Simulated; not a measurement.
# C6H21Ge3N3: results and run times by method

C6H21Ge3N3 has 33 atoms, and is taken here as neutral and with spin multiplicity 3, which need not be its ground state. A run at the PBE0-D4/def2-SVP level (327 basis functions) finished in 32 s, on 4 threads of an Intel Xeon 6975P-C (Granite Rapids).

Neighbour distances: Ge–N 1.86 to 1.87 Å, Ge–C 1.96 to 1.97 Å, N–H 1.02 to 1.03 Å, C–H 1.11 Å. Single points, run with an electronic-structure code. Settings: def2-SVP (327 functions); unrestricted; no search from other starts. Each run used 4 threads of an Intel Xeon 6975P-C (Granite Rapids).

| Method | Energy (hartree) | Wall time | Notes |
| --- | --- | --- | --- |
| PBE-D4 | −6633.96178 | 14 s | started from an earlier run |
| r²SCAN-D4 | −6635.16258 | 27 s | started from an earlier run |
| PBE0-D4 | −6634.17054 | 32 s |  |

No ratio to PBE-D4 is drawn for r²SCAN-D4 or PBE0-D4, because of different settings or a start from an earlier run.

The PBE0-D4 run was launched with `dft run in.yaml --threads 4 --pin off --events-out ev --progress --plain --max-ram 6963MiB`.

Each time is the wall time of a single run on a shared host, where other jobs can slow it. The program was a development build of December 2026, and later builds may differ in speed. Results belong to these settings; their convergence is not shown here.
